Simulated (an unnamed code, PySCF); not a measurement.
# What r²SCAN and CCSD(T) cost for C7H8S

C7H8S (SMILES Cc1ccccc1S) has 16 atoms, and is taken here as neutral and with spin multiplicity 1. A run at the CCSD(T)/def2-SVP level (156 basis functions) needed 2.8 min in the unnamed code, on 2 threads of an Intel Xeon at 2.5 GHz (Skylake/Cascade Lake).

Neighbour distances: C–S 1.79 Å, C–C 1.40 to 1.50 Å, S–H 1.35 Å, C–H 1.09 to 1.10 Å. Single points, computed with the unnamed code. Each run used 2 threads of an Intel Xeon at 2.5 GHz (Skylake/Cascade Lake).
- MP2 (def2-TZVPP, 371 functions; 12 frozen orbitals): 80 s; energy −668.67489 hartree, correlation energy −1.30302 hartree
- CCSD(T) (def2-SVP, 156 functions; 12 frozen orbitals): 2.8 min; energy −668.11142 hartree, correlation energy −1.16831 hartree

No ratio is drawn from the two times, since the runs differ in settings.

Another geometry was used too. Neighbour distances: C–S 1.77 Å, C–C 1.38 to 1.50 Å, S–H 1.33 Å, C–H 1.08 to 1.09 Å. NMR calculation, run with PySCF 2.14.0 (with in-house routines). Settings: pcSseg-1 (183 functions); density fitting; PBE0. Result: mean C shielding 68.0 ppm, mean H shielding 26.75 ppm, HOMO–LUMO gap 6.11 eV.

Another geometry was used too. Neighbour distances: C–S 1.78 Å, C–C 1.38 to 1.50 Å, S–H 1.33 Å, C–H 1.08 to 1.09 Å. Single point, computed with the unnamed code. Settings: def2-SVP (156 functions); no search from other starts. r²SCAN-D4 took 9.9 s on 2 threads of an Intel Xeon at 2.5 GHz (Skylake/Cascade Lake). Result: energy −669.24758 hartree, HOMO–LUMO gap 4.58 eV.

The CCSD(T)/def2-SVP run was launched with `dft run input.yaml --threads 2 --pin off --max-ram 5220MiB --events-out events.jsonl --progress --plain --runs-dir runs`.

Each time is the wall time of a single run on a host shared with other jobs, which makes it rough. The times of the unnamed code are those of a development build of December 2026. Unless noted, its times include a search for a lower state from other starts. Results belong to these settings; their convergence is not shown here.
